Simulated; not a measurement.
# Timings for Na3InCl6: PBE and r²SCAN

The system is a crystal of composition Na3InCl6. A run at the r²SCAN level (20 atoms, 5×5×3 k mesh) took 76 s, on 1 thread of an Intel Xeon Platinum 8488C (Sapphire Rapids). Every run below took under five minutes.

Cell: 20 atoms, space group P-31c, edges of 6.892, 6.892 and 12.395 Å, angles of 90°, 90° and 120°, 25.50 Å³ per atom. Single points with forces and stress, computed with an electronic-structure code. Settings: no spin polarisation.
- PBE (plane waves to 420 eV with PAW; 3×3×2 mesh): 16 s on 1 thread of an Arm Neoverse V1; gap 3.93 eV, pressure 1.3 GPa, largest force 0.104 eV/Å
- r²SCAN (plane waves to 500 eV with PAW; 5×5×3 mesh; also populations and field gradients): 76 s on 1 thread of an Intel Xeon Platinum 8488C (Sapphire Rapids); gap 4.54 eV, pressure 0.0 GPa, largest force 0.021 eV/Å

No cost ratio is given, since the runs differ in hardware and settings.

The r²SCAN run was launched with `dft run input.yaml --threads 1 --pin off --max-ram 2560MiB --backend cpu --events-out ev --progress --plain --runs-dir out`.

Each time is the wall time of a single run on a host shared with other jobs, which makes it rough. The times of the program are those of a development build of December 2026. Gaps are read on the k mesh, which can miss the band edges. The results hold for the settings shown, and need not be converged.
